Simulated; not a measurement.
The cost of calculations on WB62N64

The system is a supercell of composition WB62N64 with a charge of −1 per cell. A run at the HSE06 level (127 atoms, 1×1×1 shifted k mesh) finished in 61 s, on one NVIDIA H100 GPU and 4 threads of an AMD EPYC 7R13 (Zen 3), building on an earlier run. Every run below took under five minutes.

Cell: 127 atoms, edges of 9.953, 9.953 and 12.991 Å, angles of 90°, 90° and 120°, 8.78 Å³ per atom. Single points with forces, computed with an electronic-structure code. Settings: spin-polarised; total moment held. Hardware for each run: one NVIDIA H100 GPU and 4 threads of an AMD EPYC 7R13 (Zen 3).

Method  Basis                         k mesh         Gap (eV)  Largest force (eV/Å)  Net moment (μB)  Wall time  Notes
PBE     PAW (an earlier set), 420 eV  2×2×2 shifted  1.11      0.135                 1.00             24 s       started from an earlier run; also populations, field gradients and analysis of states
r²SCAN  PAW (an earlier set), 500 eV  1×1×1 shifted  1.74      0.658                 1.00             6.4 s
HSE06   PAW (an earlier set), 420 eV  1×1×1 shifted  2.53      1.145                 1.00             61 s       started from an earlier run; also populations, field gradients and analysis of states

No ratio to PBE is drawn for r²SCAN or HSE06, since the runs differ in settings.

Each time is the wall time of a single run on a shared host, where other jobs can slow it. Other jobs may have used the GPU too. The program was a development build of December 2026, and later builds may differ in speed. With spin, its times can include a search for a lower state. Gaps lie between the cell's highest filled and lowest empty level on the k mesh. The 1×1×1 mesh is coarse, and a denser one would cost more. Results belong to these settings; their convergence is not shown here.
